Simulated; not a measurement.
# Timings for MgAlH2O: PBE, CCSD(T) and more

MgAlH2O has 5 atoms, and is taken here with a charge of −1 and with spin multiplicity 1. A run at the CCSD(T)/def2-TZVPPD level (157 basis functions) needed 34 s, on 2 threads of an Arm Neoverse V1.

Neighbour distances: Mg–Al 2.92 Å, Mg–O 1.87 Å, Al–H 1.69 Å, O–H 0.96 Å. Single points, computed with an electronic-structure code. Settings: def2-TZVPPD (157 functions). Hardware for each run: 2 threads of an Arm Neoverse V1.
- PBE-D4: 1.6 s; energy −518.67954 hartree
- r²SCAN-D4: 3.6 s; energy −518.91734 hartree
- B3LYP-D4: 2.5 s; energy −519.06921 hartree
- PBE0-D4: 2.1 s; energy −518.71344 hartree, HOMO–LUMO gap 2.23 eV
- ωB97M-V: 8.0 s; energy −518.95687 hartree
- CCSD(T) (7 frozen orbitals): 34 s; energy −518.19147 hartree, correlation energy −0.58489 hartree

At the same numerical settings on the same kind of machine, r²SCAN-D4 took about 2.3 times as long as PBE-D4, ωB97M-V about 5.2 times and CCSD(T) about 22 times.

The CCSD(T) run was launched with `dft run in.yaml --threads 2 --pin off --events-out ev --progress --plain --max-ram 4352MiB`.

Each time is the wall time of a single run on a host shared with other jobs, which makes it rough. The times of the program are those of a development build of December 2026. Unless noted, its times include a search for a lower state from other starts. The results hold for the settings shown, and need not be converged.
